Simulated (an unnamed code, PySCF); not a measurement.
# Timings for HSO2: PBE, full CI and more

HSO2 (SMILES O=[SH][O-]) has 4 atoms, and is taken here with a charge of −1 and with spin multiplicity 1. A run at the full CI/STO-3G level (20 basis functions) took 0.40 s in the unnamed code, on 1 thread of an Arm Neoverse V2.

Neighbour distances: S–O 1.48 to 1.49 Å, S–H 1.62 Å. Single points, computed with the unnamed code. Settings: STO-3G (20 functions). Each one ran with 1 thread of an Arm Neoverse V2.

| Method | Energy (hartree) | Correlation energy (hartree) | Wall time | Notes |
| --- | --- | --- | --- | --- |
| PBE | −542.00464 | – | 0.87 s |  |
| revPBE | −542.23588 | – | 0.87 s |  |
| r²SCAN | −542.27981 | – | 2.1 s |  |
| HF | −540.97871 | – | 0.10 s |  |
| B3LYP | −542.31813 | – | 0.93 s |  |
| PBE0 | −542.06145 | – | 0.87 s |  |
| ωB97M-V | −542.35593 | – | 14 s |  |
| B2PLYP | −541.95094 | – | 1.1 s | 7 frozen orbitals |
| MP2 | −541.08169 | −0.10297 | 0.12 s | 7 frozen orbitals |
| RPA@PBE | −541.18686 | −0.26527 | 1.3 s | 7 frozen orbitals |
| CCSD(T) | −541.11935 | −0.14064 | 0.18 s | 7 frozen orbitals |
| CCSDT | −541.12141 | −0.14269 | 0.28 s | 7 frozen orbitals |
| CCSDT(Q) | −541.12195 | −0.14323 | 0.32 s | 7 frozen orbitals |
| CCSDTQ | −541.12156 | −0.14285 | 7.2 s | 7 frozen orbitals |
| full CI | −541.12138 | – | 0.40 s | 7 frozen orbitals |

On like hardware and at like settings, ωB97M-V took about 6.7 times as long as r²SCAN, B2PLYP about 0.55 times and RPA@PBE about 0.62 times. A ratio under one can come from fewer iterations or a quieter host. No ratio to r²SCAN is drawn for the other higher levels, because of different settings or a very short run. CCSDTQ lies 2.21 millihartree below CCSD(T).

The geometry is the same as above. Single points, computed with PySCF 2.14.0. Settings: STO-3G (20 functions). Each run used 1 thread of an Arm Neoverse V2.

| Method | Energy (hartree) | Correlation energy (hartree) | HOMO–LUMO gap (eV) | Notes |
| --- | --- | --- | --- | --- |
| PBE | −542.00464 | – | 3.87 |  |
| r²SCAN | −542.27982 | – | 4.24 |  |
| PBE0 | −542.06145 | – | 6.23 |  |
| B2PLYP | −541.95094 | – | – | 7 frozen orbitals |
| MP2 | −541.08169 | −0.10297 | – | 7 frozen orbitals |
| CISD | −541.10461 | −0.12590 | – | 7 frozen orbitals |
| CCSD(T) | −541.11935 | −0.14064 | – | 7 frozen orbitals |
| CCSDT(Q) | −541.12195 | −0.14323 | – | 7 frozen orbitals |

No ratio to PBE is drawn for the higher levels, because of a very short run. The highest filled level lies above zero in at least one run, where the extra charge is then held only by the finite basis. CCSDT(Q) lies 2.60 millihartree below CCSD(T).

The full CI run was launched with `dft run in.yaml --threads 1 --pin off --max-ram 2610MiB --events-out events.jsonl --progress --plain --runs-dir runs`.

Times are wall-clock times, each measured once on a shared host, where other jobs can slow it. The times of the unnamed code are those of a development build of December 2026. Unless noted, its times include a search for a lower state from other starts. The results hold for the settings shown, and need not be converged.
